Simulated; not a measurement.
# Si2O5: results and run times by method

Si2O5 has 7 atoms, and is taken here with a charge of −1 and with spin multiplicity 2. A run at the CCSD(T)/def2-SVPD level (163 basis functions) needed 2.8 min, on 4 threads of an Arm Neoverse V2, building on an earlier run.

Neighbour distances: Si–Si 2.64 Å, Si–O 1.56 to 1.94 Å, O–O 1.58 Å. Single points, run with an electronic-structure code. Settings: unrestricted; no search from other starts; started from an earlier run. Each one ran with 4 threads of an Arm Neoverse V2.

| Method | Basis | Energy (hartree) | Correlation energy (hartree) | Wall time | Notes |
| --- | --- | --- | --- | --- | --- |
| PBE-D4 | def2-TZVPD (286 functions) | −954.81115 | – | 5.5 s | also forces |
| r²SCAN-D4 | def2-TZVPD (286 functions) | −955.24245 | – | 10 s |  |
| B3LYP-D4 | def2-TZVPD (286 functions) | −955.50326 | – | 11 s |  |
| HSE06-D4 | def2-TZVPD (286 functions) | −954.79037 | – | 11 s |  |
| PBE0-D4 | def2-TZVPD (286 functions) | −954.81869 | – | 11 s |  |
| MP2 | def2-TZVPD (286 functions) | −953.86422 | −1.38594 | 12 s | 15 frozen orbitals |
| CCSD(T) | def2-SVPD (163 functions) | −953.01776 | −1.21323 | 2.8 min | 15 frozen orbitals |

No ratio to PBE-D4/def2-TZVPD is drawn for the higher levels, since the runs differ in settings. ⟨S²⟩ of the unrestricted determinant reaches 1.01, against 0.75 for a pure spin state.

The CCSD(T)/def2-SVPD run was launched with `dft run in.yaml --threads 4 --pin off --events-out ev --progress --plain --max-ram 4787MiB`.

Each time is the wall time of a single run on a host shared with other jobs, which makes it rough. The times of the program are those of a development build of December 2026. The results hold for the settings shown, and need not be converged.
